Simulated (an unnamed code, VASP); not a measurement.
# What HSE06 cost for K8Mg3Zn5F24

The system is a periodic cell of composition K8Mg3Zn5F24. A run at the HSE06 level (40 atoms, 1×1×1 shifted k mesh) took 9.7 s in the unnamed code, on one NVIDIA GB300 GPU and 8 threads of an Arm Neoverse V2.

Cell: 40 atoms, edges of 8.062 Å, angles of 90°, 13.10 Å³ per atom. Single point with forces, populations and analysis of states, run with the unnamed code. Settings: plane waves to 420 eV with PAW; a 1×1×1 shifted k mesh; no spin polarisation; symmetry off. HSE06 took 9.7 s on one NVIDIA GB300 GPU and 8 threads of an Arm Neoverse V2. Result: gap 8.01 eV, largest force 0.090 eV/Å.

The cell is the same as above. Single point with forces and stress, computed with VASP 6.6.1. Settings: plane waves to 520 eV with PAW (F, K_sv, Mg, Zn); a 1×1×1 shifted k mesh; no spin polarisation; symmetry off. PBEsol result: gap 5.29 eV, pressure 0.1 GPa, largest force 0.079 eV/Å.

The HSE06 run was launched with `dft run in.yaml --threads 8 --pin off --max-ram 118750MiB --runs-dir r --events-out ev --progress --plain --backend cuda --devices 0,`.

Times are wall-clock times, each measured once on a host shared with other jobs, which makes it rough. Other jobs may have used the GPU too. The unnamed code was a development build of December 2026, and later builds may differ in speed. Gaps are read on the k mesh, which can miss the band edges. The 1×1×1 mesh is coarse, and a denser one would cost more. Results belong to these settings; their convergence is not shown here.
